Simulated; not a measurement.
# Timings for CGaGe: PBE, CCSDT(Q) and more

CGaGe has 3 atoms, and is taken here as neutral and with spin multiplicity 2. A run at the CCSDT(Q)/cc-pVDZ level (68 basis functions) needed 3.3 min, on 1 thread of an AMD EPYC. Every run below took under five minutes.

Neighbour distances: Ge–C 1.78 Å, Ga–C 1.84 Å. Single points, run with an electronic-structure code. Settings: cc-pVDZ (68 functions). Each run used 1 thread of an AMD EPYC.

| Method | Energy (hartree) | Correlation energy (hartree) | Wall time | Notes |
| --- | --- | --- | --- | --- |
| BLYP | −4039.92473 | – | 14 s | unrestricted |
| PBE | −4039.14502 | – | 9.5 s | unrestricted |
| r²SCAN | −4039.74259 | – | 29 s | unrestricted |
| HF | −4036.30744 | – | 23 s | unrestricted |
| B3LYP | −4039.88724 | – | 10 s | unrestricted |
| PBE0 | −4039.22583 | – | 11 s | unrestricted |
| ωB97M-V | −4039.56179 | – | 26 s | unrestricted |
| B2PLYP | −4038.92277 | – | 26 s | 29 frozen orbitals; unrestricted |
| MP2 | −4036.55814 | −0.25979 | 48 s | 29 frozen orbitals; restricted open-shell |
| RPA@PBE | −4036.67898 | −0.42523 | 18 s | 29 frozen orbitals; unrestricted |
| CCSD(T) | −4036.58973 | −0.29139 | 97 s | 29 frozen orbitals; restricted open-shell |
| CCSDT(Q) | −4036.59278 | −0.29443 | 3.3 min | 29 frozen orbitals; restricted open-shell |

No ratio to PBE is drawn for the higher levels, because of different settings or searches for a lower state. ⟨S²⟩ of the unrestricted determinant reaches 1.08, against 0.75 for a pure spin state. CCSDT(Q) lies 3.05 millihartree below CCSD(T). The T1 diagnostic reaches 0.063, so coupled cluster is less dependable here than usual.

The CCSDT(Q) run was launched with `dft run in.yaml --threads 1 --pin off --events-out ev --progress --plain --max-ram 2393MiB`.

Each time is the wall time of a single run on a host shared with other jobs, which makes it rough. The program was a development build of December 2026, and later builds may differ in speed. Unless noted, its times include a search for a lower state from other starts. Results belong to these settings; their convergence is not shown here.
